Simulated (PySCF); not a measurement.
# C8H8O2 at 2 levels of theory: results, times and hardware

C8H8O2 (SMILES O=C(O)C1=CC=CC12CC2) has 18 atoms, and is taken here as neutral and with spin multiplicity 1. An NMR calculation at the PBE0/pcSseg-1 level (210 basis functions) needed 55 s in PySCF, on 1 thread of an Intel Xeon Platinum 8259CL (Cascade Lake). Every run below took under five minutes.

Neighbour distances: C–O 1.21 to 1.34 Å, C–C 1.36 to 1.53 Å, O–H 0.97 Å, C–H 1.09 Å. TDDFT calculation with polarisability, computed with PySCF 2.14.0 (with in-house routines). Settings: def2-SVPD (270 functions); density fitting; continuum solvent, acetonitrile. CAM-B3LYP (6 singlets) took 95 s on 1 thread of an Intel Xeon Platinum 8259CL (Cascade Lake). Result: lowest singlet excitation 4.39 eV, HOMO–LUMO gap 7.28 eV.

The geometry is the same as above. NMR calculation, run with PySCF 2.14.0 (with in-house routines). Settings: pcSseg-1 (210 functions); density fitting; continuum solvent, dimethylsulfoxide. PBE0 took 55 s on 1 thread of an Intel Xeon Platinum 8259CL (Cascade Lake). Result: mean C shielding 79.2 ppm, mean H shielding 26.60 ppm, HOMO–LUMO gap 5.06 eV.

Each time is the wall time of a single run on a host shared with other jobs, which makes it rough. Results belong to these settings; their convergence is not shown here.
